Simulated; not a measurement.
# AuSn2: results and run times by method

AuSn2 has 3 atoms, and is taken here as neutral and with spin multiplicity 4, which need not be its ground state. A run at the CCSD(T)/def2-SVP level (84 basis functions) needed 8.0 s, on 4 threads of an Arm Neoverse V2, building on an earlier run. Every run below took under a minute.

Neighbour distances: Au–Sn 2.64 Å, Sn–Sn 3.31 Å. Single points, computed with an electronic-structure code. Settings: unrestricted; no search from other starts; core potential; started from an earlier run. Each run used 4 threads of an Arm Neoverse V2.

| Method | Basis | Energy (hartree) | Correlation energy (hartree) | Wall time | Notes |
| --- | --- | --- | --- | --- | --- |
| PBE-D4 | def2-TZVP (140 functions) | −564.42885 | – | 2.4 s |  |
| revPBE-D4 | def2-TZVP (140 functions) | −564.57294 | – | 2.5 s |  |
| B97M-V | def2-TZVP (140 functions) | −564.34341 | – | 29 s |  |
| r²SCAN-D4 | def2-TZVP (140 functions) | −564.59786 | – | 13 s |  |
| PBE0-D4 | def2-TZVP (140 functions) | −564.38360 | – | 7.5 s |  |
| r²SCAN0-D4 | def2-TZVP (140 functions) | −564.47352 | – | 17 s |  |
| r²SCANh-D4 | def2-TZVP (140 functions) | −564.54754 | – | 16 s |  |
| B2PLYP | def2-TZVP (140 functions) | −563.75998 | – | 22 s | 8 frozen orbitals |
| MP2 | def2-TZVP (140 functions) | −562.56366 | −1.03562 | 13 s | 8 frozen orbitals |
| RPA@PBE | def2-TZVP (140 functions) | −562.83023 | −1.36495 | 6.0 s | 8 frozen orbitals |
| CCSD(T) | def2-SVP (84 functions) | −562.05068 | −0.54276 | 8.0 s | 8 frozen orbitals |

No ratio to PBE-D4/def2-TZVP is drawn for the higher levels, because of different settings or a start from an earlier run.

The CCSD(T)/def2-SVP run was launched with `dft run in.yaml --threads 4 --pin off --events-out ev --progress --plain --max-ram 3916MiB`.

Each time is the wall time of a single run on a shared host, where other jobs can slow it. The times of the program are those of a development build of December 2026. The results hold for the settings shown, and need not be converged.
